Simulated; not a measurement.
# BSi12N16 at 3 levels of theory: results, times and hardware

The system is a supercell of composition BSi12N16 with a charge of +1 per cell. A run at the HSE06 level (29 atoms, 1×1×1 shifted k mesh) took 9.3 s, on 8 threads of an Arm Neoverse V1, building on an earlier run. Every run below took under ten seconds.

Cell: 29 atoms, edges of 7.663, 7.663 and 5.852 Å, angles of 90°, 90° and 120°, 10.26 Å³ per atom. Single points with forces, run with an electronic-structure code. Settings: a 1×1×1 shifted k mesh; no spin polarisation. Hardware for each run: 8 threads of an Arm Neoverse V1.

| Method | Basis | Gap (eV) | Largest force (eV/Å) | Wall time | Notes |
| --- | --- | --- | --- | --- | --- |
| PBE | PAW (an earlier set), 550 eV | 2.30 | 0.023 | 2.0 s |  |
| r²SCAN | PAW (an earlier set), 500 eV | 2.77 | 0.204 | 2.7 s |  |
| HSE06 | PAW (an earlier set), 420 eV | 3.65 | 0.341 | 9.3 s | started from an earlier run; also populations and analysis of states |

No ratio to PBE is drawn for r²SCAN or HSE06, since the runs differ in settings.

The HSE06 run was launched with `dft run input.yaml --threads 8 --pin off --max-ram 19783MiB --backend cpu --events-out ev --progress --plain --runs-dir out`.

Each time is the wall time of a single run on a host shared with other jobs, which makes it rough. The program was a development build of December 2026, and later builds may differ in speed. Gaps lie between the cell's highest filled and lowest empty level on the k mesh. The 1×1×1 mesh is coarse, and a denser one would cost more. Results belong to these settings; their convergence is not shown here.
